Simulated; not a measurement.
C3F9Ga: results and run times by method

C3F9Ga has 13 atoms, and is taken here with a charge of +1 and with spin multiplicity 2. A run at the PBE0-D4/def2-TZVP level (420 basis functions) took 57 s, on 4 threads of an Arm Neoverse V2. Every run below took under a minute.

Neighbour distances: Ga–C 2.01 Å, C–F 1.34 to 1.35 Å. Single points, computed with an electronic-structure code. Settings: def2-TZVP (420 functions); unrestricted; no search from other starts. Each one ran with 4 threads of an Arm Neoverse V2.

Method   Energy (hartree)  Wall time  Notes
PBE-D4   −2936.57703       16 s       started from an earlier run
HF       −2931.78848       55 s       started from an earlier run
PBE0-D4  −2936.56963       57 s

No ratio to PBE-D4 is drawn for PBE0-D4, since the runs differ in settings.

The PBE0-D4 run was launched with:
    dft run in.yaml --threads 4 --pin off --events-out ev --progress --plain --max-ram 6963MiB

Times are wall-clock times, each measured once on a shared host, where other jobs can slow it. The program was a development build of December 2026, and later builds may differ in speed. Results belong to these settings; their convergence is not shown here.
